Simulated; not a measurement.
# How long does PBE0 take for Sn2H10O9?

Sn2H10O9 has 21 atoms, and is taken here with a charge of −1 and with spin multiplicity 2. A run at the PBE0-D4/def2-SVP level (228 basis functions) took 16 s, on 4 threads of an Arm Neoverse V2.

Neighbour distances: Sn–Sn 3.38 Å, Sn–O 2.01 to 2.28 Å, O–H 0.98 to 1.03 Å. Single points, run with an electronic-structure code. Settings: def2-SVP (228 functions); unrestricted; no search from other starts; core potential. Each run used 4 threads of an Arm Neoverse V2.
- PBE-D4 (started from an earlier run): 9.5 s; energy −1110.59213 hartree
- revPBE-D4 (started from an earlier run): 9.5 s; energy −1111.19693 hartree
- PBE0-D4: 16 s; energy −1110.58021 hartree

No ratio to PBE-D4 is drawn for PBE0-D4, since the runs differ in settings. The highest filled level lies above zero in at least one run, where the extra charge is then held only by the finite basis.

The PBE0-D4 run was launched with `dft run in.yaml --threads 4 --pin off --events-out ev --progress --plain --max-ram 6963MiB`.

Times are wall-clock times, each measured once on a shared host, where other jobs can slow it. The program was a development build of December 2026, and later builds may differ in speed. Results belong to these settings; their convergence is not shown here.
